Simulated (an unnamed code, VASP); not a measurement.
# The cost of calculations on EuZn2P2

The system is a crystal of composition EuZn2P2. A run at the HSE06 level (5 atoms, 6×6×4 k mesh) took 5.0 min in the unnamed code, on one NVIDIA H100 GPU and 2 threads of an AMD EPYC 7R13 (Zen 3).

Cell: 5 atoms, space group P-3m1, edges of 4.064, 4.064 and 6.911 Å, angles of 90°, 90° and 120°, 19.77 Å³ per atom. Single points with forces and stress, run with the unnamed code. Settings: spin-polarised.

| Method | Basis | k mesh | Gap (eV) | Pressure (GPa) | Largest force (eV/Å) | Net moment (μB) | Wall time | Hardware | Notes |
| --- | --- | --- | --- | --- | --- | --- | --- | --- | --- |
| LDA | PAW, 420 eV | 8×8×4 | none | −5.6 | 0.064 | 6.98 | 54 s | 2 threads, Intel Xeon at 2.5 GHz (Skylake/Cascade Lake) | also bands on a path and band characters |
| BLYP | PAW, 420 eV | 8×8×4 | none | 5.2 | 0.279 | 6.99 | 62 s | 2 threads, Intel Xeon at 2.5 GHz (Skylake/Cascade Lake) | also bands on a path and band characters |
| r²SCAN | PAW, 500 eV | 8×8×4 | none | −0.4 | 0.029 | 7.00 | 2.0 min | 2 threads, Intel Xeon at 2.5 GHz (Skylake/Cascade Lake) | also bands on a path and band characters |
| HSE06 | PAW, 420 eV | 6×6×4 | 0.57 | 1.9 | 0.082 | 7.00 | 5.0 min | 1 × NVIDIA H100 + 2 threads, AMD EPYC 7R13 (Zen 3) | also bands on a path and fields on a grid |
| PBE0 | PAW, 420 eV | 6×6×4 | 1.21 | 1.7 | 0.089 | 7.00 | 82 s | 1 × NVIDIA H100 + 2 threads, AMD EPYC 7R13 (Zen 3) | also fields on a grid |

No ratio to LDA is drawn for r²SCAN, HSE06 or PBE0, since the runs differ in hardware or settings.

The cell is the same as above. Single points with forces, stress and populations, computed with VASP 6.6.1. Settings: spin-polarised.

| Method | Basis | k mesh | Gap (eV) | Pressure (GPa) | Largest force (eV/Å) | Net moment (μB) | Hardware | Notes |
| --- | --- | --- | --- | --- | --- | --- | --- | --- |
| PBE | PAW (Eu, P, Zn), 520 eV | 8×8×4 | none | 0.5 | 0.228 | 7.00 | 1 MPI rank, Intel Xeon Platinum 8259CL (Cascade Lake) |  |
| r²SCAN | PAW (Eu, P, Zn), 800 eV | 6×6×3 | none | −0.5 | 0.040 | 7.00 | 1 MPI rank, Intel Xeon | also fields on a grid |
| PBE0 | PAW (Eu, P, Zn), 520 eV | 4×4×3 | 1.20 | 1.5 | 0.117 | 7.00 | 4 MPI ranks, Intel Xeon Platinum 8375C (Ice Lake) |  |

The starting cell is the same as above. Relaxations of cell and atoms, computed with the unnamed code. Settings: an 8×8×4 k mesh; spin-polarised.

| Method | Basis | Relaxed volume (Å³/atom) | Gap (eV) | Net moment (μB) | Wall time | Hardware | Notes |
| --- | --- | --- | --- | --- | --- | --- | --- |
| PBE-D4 | PAW, 420 eV | 19.06 | none | 6.99 | 94 s | 2 threads, Intel Xeon at 2.5 GHz (Skylake/Cascade Lake) | also fields on a grid |
| r²SCAN | PAW, 500 eV | 19.66 | none | 7.00 | 1.7 min | 2 threads, Arm Neoverse V2 |  |

No ratio is drawn from the two times, since the runs differ in hardware and settings.

The r²SCAN (unnamed code, relaxation) run was launched with `dft run input.yaml --threads 2 --pin off --max-ram 5632MiB --backend cpu --events-out ev --progress --plain --runs-dir out`.

Each time is the wall time of a single run on a shared host, where other jobs can slow it. Other jobs may have used the GPU too. The times of the unnamed code are those of a development build of December 2026. With spin, its times can include a search for a lower state. Gaps are read on the k mesh, which can miss the band edges. Some runs may not have reached the lowest state. Results belong to these settings; their convergence is not shown here.
